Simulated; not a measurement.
Timings for SiC: PBE and HSE06

The system is a periodic cell of composition SiC. A run at the HSE06 level (96 atoms, 1×1×1 shifted k mesh) took 27 s, on one NVIDIA GB300 GPU and 8 threads of an Arm Neoverse V2. Every run below took under a minute.

Cell: 96 atoms, space group P1, edges of 9.687, 11.185 and 10.570 Å, angles of 90°, 11.93 Å³ per atom. Single points with forces, populations and analysis of states, computed with an electronic-structure code. Settings: plane waves to 420 eV with PAW; a 1×1×1 shifted k mesh; no spin polarisation; symmetry off. Each run used one NVIDIA GB300 GPU and 8 threads of an Arm Neoverse V2.

Method  Gap (eV)  Largest force (eV/Å)  Wall time
PBE     1.04      26.731                4.0 s
HSE06   –         27.561                27 s

No ratio is drawn from the two times, because of a GPU on a shared host. At one k point in this cell, the results of HSE06 may be off. The forces show that the atoms are well away from equilibrium.

The HSE06 run was launched with:
    dft run in.yaml --threads 8 --pin off --max-ram 118750MiB --runs-dir r --events-out ev --progress --plain --backend cuda --devices 0,

Each time is the wall time of a single run on a host shared with other jobs, which makes it rough. Other jobs may have used the GPU too. The times of the program are those of a development build of December 2026. Gaps are read on the k mesh, which can miss the band edges. Results belong to these settings; their convergence is not shown here.
